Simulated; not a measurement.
# The cost of calculations on C3H11GeNSi

C3H11GeNSi (SMILES C=CC[SiH2][NH][GeH3]) has 17 atoms, and is taken here as neutral and with spin multiplicity 1. A run at the r²SCAN-D4/def2-SVP level (161 basis functions) needed 2.6 s, on 4 threads of an Arm Neoverse V1. Every run below took under ten seconds.

Neighbour distances include: Ge–N 1.82 Å, Si–N 1.73 Å, Si–C 1.90 Å, C–C 1.32 to 1.48 Å. Single points, computed with an electronic-structure code. Each one ran with 4 threads of an Arm Neoverse V1.
- r²SCAN-D4 (def2-SVP, 161 functions; no search from other starts): 2.6 s; energy −2541.56292 hartree
- HF (STO-3G, 58 functions): 0.30 s; energy −2509.73888 hartree

No cost ratio is given, since the runs differ in settings.

The r²SCAN-D4/def2-SVP run was launched with `dft run input.yaml --threads 4 --pin off --max-ram 7830MiB --events-out events.jsonl --progress --plain --runs-dir runs`.

Each time is the wall time of a single run on a shared host, where other jobs can slow it. The times of the program are those of a development build of December 2026. Unless noted, its times include a search for a lower state from other starts. The results hold for the settings shown, and need not be converged.
